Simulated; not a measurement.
# VSeF3 at 4 levels of theory: results, times and hardware

VSeF3 has 5 atoms, and is taken here with a charge of +1 and with spin multiplicity 2. A run at the CCSD(T)/def2-SVP level (105 basis functions) took 62 s, on 4 threads of an Arm Neoverse V1, building on an earlier run.

Neighbour distances: V–Se 2.14 Å, V–F 1.70 Å. Single points, computed with an electronic-structure code. Settings: unrestricted; no search from other starts; started from an earlier run. Hardware for each run: 4 threads of an Arm Neoverse V1.
- PBE-D4 (def2-TZVP, 186 functions): 21 s; energy −3644.22665 hartree
- r²SCAN-D4 (def2-TZVP, 186 functions): 48 s; energy −3644.90680 hartree
- PBE0-D4 (def2-TZVP, 186 functions): 30 s; energy −3644.24086 hartree
- CCSD(T) (def2-SVP, 105 functions; 17 frozen orbitals): 62 s; energy −3641.27373 hartree, correlation energy −1.18536 hartree

No ratio to PBE-D4/def2-TZVP is drawn for r²SCAN-D4/def2-TZVP, PBE0-D4/def2-TZVP or CCSD(T)/def2-SVP, because of different settings or a start from an earlier run. ⟨S²⟩ of the unrestricted determinant reaches 1.72, against 0.75 for a pure spin state. The T1 diagnostic reaches 0.058, so coupled cluster is less dependable here than usual.

The CCSD(T)/def2-SVP run was launched with `dft run in.yaml --threads 4 --pin off --events-out ev --progress --plain --max-ram 3916MiB`.

Each time is the wall time of a single run on a shared host, where other jobs can slow it. The times of the program are those of a development build of December 2026. The results hold for the settings shown, and need not be converged.
